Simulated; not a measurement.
# Timings for BSiNH2ClF: PBE, CCSD(T) and more

BSiNH2ClF (SMILES F[Si]1(Cl)BN1) has 7 atoms, and is taken here as neutral and with spin multiplicity 3, which need not be its ground state. A run at the CCSD(T)/cc-pVDZ level (88 basis functions) finished in 2.3 min, on 1 thread of an Arm Neoverse V1. Every run below took under five minutes.

Neighbour distances include: Si–Cl 2.04 Å, Si–F 1.59 Å, Si–N 1.72 Å, B–Si 1.90 Å. Single points, run with an electronic-structure code. Settings: cc-pVDZ (88 functions); unrestricted. Each one ran with 1 thread of an Arm Neoverse V1.

| Method | Energy (hartree) | Correlation energy (hartree) | Wall time | Notes |
| --- | --- | --- | --- | --- |
| PBE | −929.75277 | – | 29 s |  |
| revPBE | −930.08461 | – | 25 s |  |
| r²SCAN | −930.15240 | – | 60 s |  |
| HF | −928.12090 | – | 11 s |  |
| B3LYP | −930.31465 | – | 46 s |  |
| HSE06 | −929.80265 | – | 43 s |  |
| PBE0 | −929.82475 | – | 40 s |  |
| B2PLYP | −929.85169 | – | 47 s | 13 frozen orbitals |
| MP2 | −928.75829 | −0.63739 | 13 s | 13 frozen orbitals |
| RPA@PBE | −929.08259 | −1.01760 | 58 s | 13 frozen orbitals |
| CCSD(T) | −928.81103 | −0.69013 | 2.3 min | 13 frozen orbitals |

No ratio to PBE is drawn for the higher levels, because of different settings or searches for a lower state. MP2 gives 92 % of the correlation energy of CCSD(T).

The CCSD(T) run was launched with `dft run run.yaml --threads 1 --pin off --max-ram 2610MiB --events-out events.jsonl --progress --plain --runs-dir runs`.

Each time is the wall time of a single run on a shared host, where other jobs can slow it. The program was a development build of December 2026, and later builds may differ in speed. Unless noted, its times include a search for a lower state from other starts. Results belong to these settings; their convergence is not shown here.
